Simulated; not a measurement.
# Timings for Be2PtPd: PBE and r²SCAN

The system is a crystal of composition Be2PtPd. A relaxation of cell and atoms at the r²SCAN level (4 atoms, 14×14×14 k mesh) took 48 s, on 1 thread of an Arm Neoverse V1. Every run below took under a minute.

Starting cell: 4 atoms, space group Fm-3m, edges of 3.994 Å, angles of 60°, 11.26 Å³ per atom. Relaxations of cell and atoms, computed with an electronic-structure code. Settings: a 14×14×14 k mesh; no spin polarisation.

| Method | Basis | Relaxed volume (Å³/atom) | Gap (eV) | Wall time | Hardware |
| --- | --- | --- | --- | --- | --- |
| PBE | PAW, 420 eV | 11.42 | none | 19 s | 1 thread, Arm Neoverse V2 |
| r²SCAN | PAW, 500 eV | 11.22 | none | 48 s | 1 thread, Arm Neoverse V1 |

No ratio is drawn from the two times, since the runs differ in hardware and settings.

The r²SCAN run was launched with `dft run input.yaml --threads 1 --pin off --max-ram 2560MiB --backend cpu --events-out ev --progress --plain --runs-dir out`.

Each time is the wall time of a single run on a shared host, where other jobs can slow it. The times of the program are those of a development build of December 2026. Results belong to these settings; their convergence is not shown here.
